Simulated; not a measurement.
How long does r²SCAN take for Hf8?

The system is a slab of composition Hf8. A run at the r²SCAN level (8 atoms, 8×5×1 k mesh) finished in 3.6 min, on 4 threads of an Arm Neoverse V2. Every run below took under five minutes.

Cell: 8 atoms, edges of 3.197, 5.058 and 24.228 Å, angles of 90°. Single points with forces, run with an electronic-structure code. Settings: an 8×5×1 k mesh; no spin polarisation.

Method  Basis        Gap (eV)  Largest force (eV/Å)  Wall time  Hardware                    Notes
PBE     PAW, 420 eV  none      0.326                 31 s       4 threads, Arm Neoverse V1
r²SCAN  PAW, 500 eV  none      0.358                 3.6 min    4 threads, Arm Neoverse V2  also bands on a path and band characters

No ratio is drawn from the two times, since the runs differ in hardware and settings.

The r²SCAN run was launched with:
    dft run input.yaml --threads 4 --pin off --max-ram 11264MiB --backend cpu --events-out ev --progress --plain --runs-dir out

Each time is the wall time of a single run on a shared host, where other jobs can slow it. The program was a development build of December 2026, and later builds may differ in speed. Results belong to these settings; their convergence is not shown here.
